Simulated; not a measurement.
# How long does r²SCAN take for CH6FN2?

CH6FN2 (SMILES N[NH2+]CF) has 10 atoms, and is taken here with a charge of +1 and with spin multiplicity 1. A run at the r²SCAN-D4/def2-SVP level (86 basis functions) needed 1.5 s, on 2 threads of an Arm Neoverse V1. Every run below took under ten seconds.

Neighbour distances include: C–F 1.34 Å, N–N 1.42 Å, C–N 1.51 Å, N–H 1.02 to 1.04 Å. Single points, computed with an electronic-structure code. Hardware for each run: 2 threads of an Arm Neoverse V1.
- r²SCAN-D4 (def2-SVP, 86 functions; no search from other starts): 1.5 s; energy −250.43033 hartree
- HF (STO-3G, 26 functions): 0.14 s; energy −246.18308 hartree

No ratio is drawn from the two times, since the runs differ in settings.

The r²SCAN-D4/def2-SVP run was launched with `dft run input.yaml --threads 2 --pin off --max-ram 4350MiB --events-out events.jsonl --progress --plain --runs-dir runs`.

Times are wall-clock times, each measured once on a shared host, where other jobs can slow it. The times of the program are those of a development build of December 2026. Unless noted, its times include a search for a lower state from other starts. Results belong to these settings; their convergence is not shown here.
